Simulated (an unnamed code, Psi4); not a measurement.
How long does PBE0 take for C3H5?

C3H5 has 8 atoms, and is taken here with a charge of +2 and with spin multiplicity 2. A run at the PBE0/def2-TZVPD level (156 basis functions) finished in 7.8 s in the unnamed code, on 2 threads of an AMD EPYC (Zen 3).

Neighbour distances: C–C 1.38 Å, C–H 1.08 to 1.09 Å. Single point, run with the unnamed code. Settings: def2-TZVPD (156 functions); unrestricted. PBE0 took 7.8 s on 2 threads of an AMD EPYC (Zen 3). Result: energy −116.17389 hartree.

Another geometry was used too. Neighbour distances: C–C 1.39 Å, C–H 1.10 Å. Single point, computed with Psi4 1.11. Settings: pcseg-1 (67 functions); unrestricted; density fitting; BLYP. Result: energy −116.20705 hartree.

The PBE0/def2-TZVPD run was launched with:
    dft run input.yaml --threads 2 --pin off --max-ram 4350MiB --events-out events.jsonl --progress --plain --runs-dir runs

Times are wall-clock times, each measured once on a host shared with other jobs, which makes it rough. The unnamed code was a development build of December 2026, and later builds may differ in speed. Unless noted, its times include a search for a lower state from other starts. The results hold for the settings shown, and need not be converged.
